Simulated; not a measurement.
# C2H6OS: results and run times by method

C2H6OS (SMILES OCCS) has 10 atoms, and is taken here as neutral and with spin multiplicity 1. A run at the MP2/def2-QZVPP level (413 basis functions) needed 31 s, on 4 threads of an Intel Xeon at 2.5 GHz (Skylake/Cascade Lake). Every run below took under five minutes.

Neighbour distances include: C–S 1.81 Å, C–O 1.40 Å, C–C 1.52 Å, S–H 1.34 Å. Single points, computed with an electronic-structure code. Each one ran with 4 threads of an Intel Xeon at 2.5 GHz (Skylake/Cascade Lake).

| Method | Basis | Energy (hartree) | Correlation energy (hartree) | Wall time | Notes |
| --- | --- | --- | --- | --- | --- |
| LDA | def2-TZVPP | −550.64532 | – | 2.2 s |  |
| PBE-D4 | def2-TZVPP | −552.95311 | – | 3.4 s |  |
| r²SCAN-D4 | def2-TZVPP | −553.19516 | – | 4.8 s |  |
| B3LYP-D4 | def2-TZVPP | −553.34238 | – | 4.2 s |  |
| PBE0-D4 | def2-SVP (90 functions) | −552.67837 | – | 1.8 s |  |
| ωB97M-V | def2-TZVPP | −553.21641 | – | 9.0 s |  |
| B2PLYP | def2-TZVPP | −553.05549 | – | 8.1 s | 8 frozen orbitals |
| MP2 | def2-QZVPP (413 functions) | −552.53750 | −0.82882 | 31 s | 8 frozen orbitals |
| CCSD(T) | def2-TZVPP | −552.53443 | −0.84448 | 83 s | 8 frozen orbitals |

With matching settings and hardware, ωB97M-V/def2-TZVPP took about 2.7 times as long as PBE-D4/def2-TZVPP, B2PLYP/def2-TZVPP about 2.4 times and CCSD(T)/def2-TZVPP about 25 times. No ratio to PBE-D4/def2-TZVPP is drawn for PBE0-D4/def2-SVP or MP2/def2-QZVPP, since the runs differ in settings.

Neighbour distances at the start include: C–S 1.84 Å, C–O 1.40 Å, C–C 1.53 Å, S–H 1.37 Å. Geometry optimisations, computed with an electronic-structure code. Each one ran with 4 threads of an Intel Xeon at 2.7 GHz.

| Method | Basis | Energy (hartree) | Dipole (D) | Wall time |
| --- | --- | --- | --- | --- |
| LDA | def2-SVP (90 functions) | −550.31923 | 1.95 | 8.4 s |
| r²SCAN-D4 | def2-TZVPP | −553.19529 | 1.87 | 38 s |
| B3LYP-D4 | def2-TZVPP | −553.34266 | 1.86 | 36 s |

No ratio to LDA/def2-SVP is drawn for r²SCAN-D4/def2-TZVPP or B3LYP-D4/def2-TZVPP, since the runs differ in settings.

The MP2/def2-QZVPP run was launched with `dft run input.yaml --threads 4 --pin off --max-ram 10240MiB --backend cpu --events-out ev --progress --plain --runs-dir out`.

Each time is the wall time of a single run on a shared host, where other jobs can slow it. The program was a development build of December 2026, and later builds may differ in speed. Unless noted, its times include a search for a lower state from other starts. Results belong to these settings; their convergence is not shown here.
